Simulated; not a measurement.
# How long does CCSD(T) take for C2H5BO?

C2H5BO has 9 atoms, and is taken here as neutral and with spin multiplicity 1. A run at the CCSD(T)/def2-TZVPP level (194 basis functions) needed 53 s, on 2 threads of an Arm Neoverse V1. Every run below took under a minute.

Neighbour distances: B–O 1.20 Å, C–C 1.32 Å, C–H 1.08 Å, B–H 1.17 Å. No bond of normal length joins C2H4 and BHO, which come within 3.11 Å. Single points, run with an electronic-structure code. Settings: def2-TZVPP (194 functions). Each one ran with 2 threads of an Arm Neoverse V1.

| Method | Energy (hartree) | Correlation energy (hartree) | HOMO–LUMO gap (eV) | Wall time | Notes |
| --- | --- | --- | --- | --- | --- |
| PBE-D4 | −179.13669 | – | – | 1.7 s |  |
| r²SCAN-D4 | −179.25991 | – | – | 3.3 s |  |
| B3LYP-D4 | −179.39116 | – | – | 2.3 s |  |
| PBE0-D4 | −179.14820 | – | 7.68 | 2.6 s |  |
| ωB97M-V | −179.29041 | – | – | 6.5 s |  |
| CCSD(T) | −178.99811 | −0.72292 | – | 53 s | 4 frozen orbitals |

At the same numerical settings on the same kind of machine, r²SCAN-D4 took about 2.0 times as long as PBE-D4, ωB97M-V about 3.9 times and CCSD(T) about 32 times.

The CCSD(T) run was launched with `dft run in.yaml --threads 2 --pin off --events-out ev --progress --plain --max-ram 4352MiB`.

Each time is the wall time of a single run on a shared host, where other jobs can slow it. The program was a development build of December 2026, and later builds may differ in speed. Unless noted, its times include a search for a lower state from other starts. The results hold for the settings shown, and need not be converged.
